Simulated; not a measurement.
# The cost of calculations on C4H11Al

C4H11Al has 16 atoms, and is taken here with a charge of +1 and with spin multiplicity 2. A run at the BHLYP-D4/x2c-TZVPPall level (320 basis functions) took 25 s, on 4 threads of an Arm Neoverse V1.

Neighbour distances: Al–C 1.96 to 1.97 Å, C–C 1.53 Å, C–H 1.09 to 1.10 Å. Single points with forces, run with an electronic-structure code. Settings: unrestricted. Each one ran with 4 threads of an Arm Neoverse V1.

| Method | Basis | Energy (hartree) | Wall time |
| --- | --- | --- | --- |
| B3LYP5 | cc-pVTZ (308 functions) | −401.08778 | 16 s |
| BHLYP-D4 | x2c-TZVPPall (320 functions) | −401.62797 | 25 s |

No cost ratio is given, since the runs differ in settings.

The BHLYP-D4/x2c-TZVPPall run was launched with `dft run in.yaml --threads 4 --pin off --events-out ev --progress --plain --max-ram 10444MiB`.

Times are wall-clock times, each measured once on a host shared with other jobs, which makes it rough. The times of the program are those of a development build of December 2026. Unless noted, its times include a search for a lower state from other starts. Results belong to these settings; their convergence is not shown here.
